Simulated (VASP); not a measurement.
# What PBE and r²SCAN cost for Ni2BiS2

The system is a crystal of composition Ni2BiS2. A run at the r²SCAN level (5 atoms, 9×9×9 k mesh) needed 13 min in VASP, with 1 MPI rank on an AMD EPYC (Zen 5).

Cell: 5 atoms, space group I4/mmm, edges of 3.856, 3.856 and 7.042 Å, angles of 74.1°, 74.1° and 90°, 19.30 Å³ per atom. Single point with forces and stress, run with VASP 6.6.1. Settings: plane waves to 600 eV with PAW (Bi_d, Ni, S); a 9×9×9 k mesh; no spin polarisation. PBE took 3.6 min with 1 MPI rank on an AMD EPYC (Zen 5). Result: no gap, pressure −9.8 GPa, largest force 1.098 eV/Å.

The forces show that the atoms are well away from equilibrium.

Another cell: 5 atoms, space group I4/mmm, edges of 3.871, 3.871 and 7.070 Å, angles of 74.1°, 74.1° and 90°, 19.54 Å³ per atom. Single point with forces and stress, run with VASP 6.6.1. Settings: plane waves to 660 eV with PAW (Bi_d, Ni, S); a 9×9×9 k mesh; no spin polarisation. r²SCAN took 13 min with 1 MPI rank on an AMD EPYC (Zen 5). Result: no gap, pressure −12.2 GPa, largest force 1.404 eV/Å.

The forces show that the atoms are well away from equilibrium. The time of r²SCAN includes a first step with PBE, which took 3.0 min.

Each step of the r²SCAN run was launched with `mpirun -np 1 vasp_std > vasp.out`.

Times are wall-clock times, each measured once on a host shared with other jobs, which makes it rough. Results belong to these settings; their convergence is not shown here.
